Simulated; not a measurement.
# The cost of calculations on AlPH2F2

AlPH2F2 (SMILES [F][Al]([F])[PH2]) has 6 atoms, and is taken here as neutral and with spin multiplicity 1. A run at the CCSD(T)/def2-TZVP level (148 basis functions) needed 71 s, on 1 thread of an AMD EPYC (Zen 3).

Neighbour distances: Al–P 2.30 Å, Al–F 1.66 Å, P–H 1.43 Å. Single points, computed with an electronic-structure code. Hardware for each run: 1 thread of an AMD EPYC (Zen 3).

| Method | Basis | Energy (hartree) | Correlation energy (hartree) | HOMO–LUMO gap (eV) | Dipole (D) | Wall time | Notes |
| --- | --- | --- | --- | --- | --- | --- | --- |
| PBE0 | def2-TZVPD (184 functions) | −784.51444 | – | 6.98 | 1.87 | 14 s | also forces |
| CCSD(T) | def2-TZVP (148 functions) | −783.75079 | −0.77072 | – | – | 71 s | 12 frozen orbitals |

No ratio is drawn from the two times, since the runs differ in settings.

Another geometry was used too. Neighbour distances: Al–P 2.30 Å, Al–F 1.65 to 1.66 Å, P–H 1.40 Å. Single point, run with an electronic-structure code. Settings: def2-SVP (74 functions); no search from other starts. r²SCAN-D4 took 3.9 s on 1 thread of an AMD EPYC (Zen 3). Result: energy −784.34868 hartree, HOMO–LUMO gap 5.78 eV.

The CCSD(T)/def2-TZVP run was launched with `dft run input.yaml --threads 1 --pin off --max-ram 2610MiB --events-out events.jsonl --progress --plain --runs-dir runs`.

Times are wall-clock times, each measured once on a host shared with other jobs, which makes it rough. The times of the program are those of a development build of December 2026. Unless noted, its times include a search for a lower state from other starts. Results belong to these settings; their convergence is not shown here.
